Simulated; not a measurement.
# Timings for C4H8SSi2: r²SCAN, CCSD(T) and more

C4H8SSi2 (SMILES [SiH3]c1ccc([SiH3])s1) has 15 atoms, and is taken here as neutral and with spin multiplicity 1. A run at the CCSD(T)/def2-SVP level (150 basis functions) finished in 82 s, on 2 threads of an Intel Xeon at 2.5 GHz (Skylake/Cascade Lake). Every run below took under five minutes.

Neighbour distances include: C–S 1.74 Å, Si–C 1.88 Å, C–C 1.38 to 1.42 Å, Si–H 1.49 Å. Single points, computed with an electronic-structure code. Each run used 2 threads of an Intel Xeon at 2.5 GHz (Skylake/Cascade Lake).
- PBE0 (def2-SVPD, 219 functions; also forces): 27 s; energy −1133.42221 hartree, HOMO–LUMO gap 5.83 eV, dipole 0.94 D
- MP2 (def2-TZVPP, 362 functions; 19 frozen orbitals): 62 s; energy −1132.66443 hartree, correlation energy −1.06391 hartree
- CCSD(T) (def2-SVP, 150 functions; 19 frozen orbitals): 82 s; energy −1132.05124 hartree, correlation energy −0.96585 hartree

No ratio to PBE0/def2-SVPD is drawn for MP2/def2-TZVPP or CCSD(T)/def2-SVP, since the runs differ in settings.

Another geometry was used too. Neighbour distances include: C–S 1.73 Å, Si–C 1.87 Å, C–C 1.37 to 1.41 Å, Si–H 1.46 Å. Single point, computed with an electronic-structure code. Settings: def2-SVP (150 functions); no search from other starts. r²SCAN-D4 took 7.5 s on 2 threads of an Intel Xeon at 2.5 GHz (Skylake/Cascade Lake). Result: energy −1133.80987 hartree, HOMO–LUMO gap 4.47 eV.

The CCSD(T)/def2-SVP run was launched with `dft run input.yaml --threads 2 --pin off --max-ram 5220MiB --events-out events.jsonl --progress --plain --runs-dir runs`.

Times are wall-clock times, each measured once on a host shared with other jobs, which makes it rough. The times of the program are those of a development build of December 2026. Unless noted, its times include a search for a lower state from other starts. The results hold for the settings shown, and need not be converged.
